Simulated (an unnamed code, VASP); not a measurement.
# Cd3GeTe4 at 2 levels of theory: results, times and hardware

The system is a crystal of composition Cd3GeTe4. A relaxation of cell and atoms at the r²SCAN+rVV10 level (8 atoms, 4×4×4 k mesh) needed 23 min in VASP, with 1 MPI rank on an Intel Xeon.

Starting cell: 8 atoms, space group Pm-3m, edges of 5.977 Å, angles of 90°, 26.69 Å³ per atom. Relaxation of cell and atoms, run with VASP 6.6.1. Settings: plane waves to 550 eV with PAW (Cd, Ge_d, Te); a 4×4×4 k mesh; no spin polarisation. r²SCAN+rVV10 took 23 min with 1 MPI rank on an Intel Xeon. Result: relaxed volume 27.46 Å³/atom, no gap.

The time of r²SCAN+rVV10 includes a first relaxation with PBE, which took 3.1 min.

Starting cell: 8 atoms, edges of 6.003, 5.955 and 6.178 Å, angles of 89.8°, 89.1° and 90.3°, 27.60 Å³ per atom. Relaxation of cell and atoms, run with the unnamed code. Settings: plane waves to 420 eV with PAW; a 4×4×4 k mesh; no spin polarisation; PBEsol. Result: relaxed volume 27.05 Å³/atom, no gap.

Each step of the r²SCAN+rVV10 run was launched with `mpirun -np 1 vasp_std > vasp.out`.

Each time is the wall time of a single run on a host shared with other jobs, which makes it rough. The unnamed code was a development build of December 2026. The results hold for the settings shown, and need not be converged.
